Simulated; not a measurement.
How long does CCSD(T) take for C7H6N2?

C7H6N2 (SMILES C#Cc1ncc(C=C)[nH]1) has 15 atoms, and is taken here as neutral and with spin multiplicity 1. A run at the CCSD(T)/def2-SVP level (156 basis functions) finished in 2.6 min, on 2 threads of an Intel Xeon at 2.5 GHz (Skylake/Cascade Lake).

Neighbour distances: C–N 1.34 to 1.38 Å, C–C 1.23 to 1.45 Å, N–H 1.02 Å, C–H 1.08 to 1.10 Å. Single points, computed with an electronic-structure code. Each one ran with 2 threads of an Intel Xeon at 2.5 GHz (Skylake/Cascade Lake).

Method   Basis                       Energy (hartree)  Correlation energy (hartree)  Wall time  Notes
MP2      def2-TZVPP (363 functions)  −379.00053        −1.49410                      67 s       9 frozen orbitals
CCSD(T)  def2-SVP (156 functions)    −378.41634        −1.32862                      2.6 min    9 frozen orbitals

No cost ratio is given, since the runs differ in settings.

Another geometry was used too. Neighbour distances: C–N 1.32 to 1.37 Å, C–C 1.20 to 1.44 Å, N–H 1.01 Å, C–H 1.05 to 1.08 Å. Single point, run with an electronic-structure code. Settings: def2-SVP (156 functions); no search from other starts. r²SCAN-D4 took 8.7 s on 2 threads of an Intel Xeon at 2.5 GHz (Skylake/Cascade Lake). Result: energy −379.27265 hartree, HOMO–LUMO gap 3.48 eV.

The CCSD(T)/def2-SVP run was launched with:
    dft run input.yaml --threads 2 --pin off --max-ram 5220MiB --events-out events.jsonl --progress --plain --runs-dir runs

Times are wall-clock times, each measured once on a shared host, where other jobs can slow it. The times of the program are those of a development build of December 2026. Unless noted, its times include a search for a lower state from other starts. Results belong to these settings; their convergence is not shown here.
